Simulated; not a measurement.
# Timings for C3H9GaO: HF and r²SCAN

C3H9GaO (SMILES C1C[OH+][GaH2-][CH2]1) has 14 atoms, and is taken here as neutral and with spin multiplicity 1. A run at the r²SCAN-D4/def2-SVP level (133 basis functions) needed 1.5 s, on 2 threads of an Intel Xeon 6975P-C (Granite Rapids). Every run below took under ten seconds.

Neighbour distances include: Ga–O 2.13 Å, Ga–C 2.03 Å, C–O 1.43 Å, C–C 1.52 to 1.54 Å. Single points, run with an electronic-structure code. Each one ran with 2 threads of an Intel Xeon 6975P-C (Granite Rapids).

| Method | Basis | Energy (hartree) | Wall time | Notes |
| --- | --- | --- | --- | --- |
| r²SCAN-D4 | def2-SVP (133 functions) | −2119.29002 | 1.5 s | no search from other starts |
| HF | STO-3G (47 functions) | −2092.20331 | 0.22 s |  |

No cost ratio is given, since the runs differ in settings.

The r²SCAN-D4/def2-SVP run was launched with `dft run input.yaml --threads 2 --pin off --max-ram 4350MiB --events-out events.jsonl --progress --plain --runs-dir runs`.

Times are wall-clock times, each measured once on a shared host, where other jobs can slow it. The times of the program are those of a development build of December 2026. Unless noted, its times include a search for a lower state from other starts. Results belong to these settings; their convergence is not shown here.
